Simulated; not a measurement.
# What PBE and PBE0 cost for C2H8GeO

C2H8GeO has 12 atoms, and is taken here with a charge of +1 and with spin multiplicity 2. A run at the PBE0-D4/def2-TZVP level (189 basis functions) took 9.5 s, on 4 threads of an Intel Xeon at 2.5 GHz, building on an earlier run.

Neighbour distances include: Ge–O 1.79 Å, C–O 1.42 Å, C–C 1.51 Å, Ge–H 1.53 to 1.54 Å. Single points, run with an electronic-structure code. Settings: def2-TZVP (189 functions); unrestricted; no search from other starts; started from an earlier run. Each one ran with 4 threads of an Intel Xeon at 2.5 GHz.
- PBE-D4: 6.0 s; energy −2232.45387 hartree
- r²SCAN-D4: 12 s; energy −2232.86333 hartree
- PBE0-D4: 9.5 s; energy −2232.51511 hartree

No ratio to PBE-D4 is drawn for r²SCAN-D4 or PBE0-D4, because of a start from an earlier run.

The PBE0-D4 run was launched with `dft run in.yaml --threads 4 --pin off --events-out ev --progress --plain --max-ram 3916MiB`.

Times are wall-clock times, each measured once on a host shared with other jobs, which makes it rough. The program was a development build of December 2026, and later builds may differ in speed. Results belong to these settings; their convergence is not shown here.
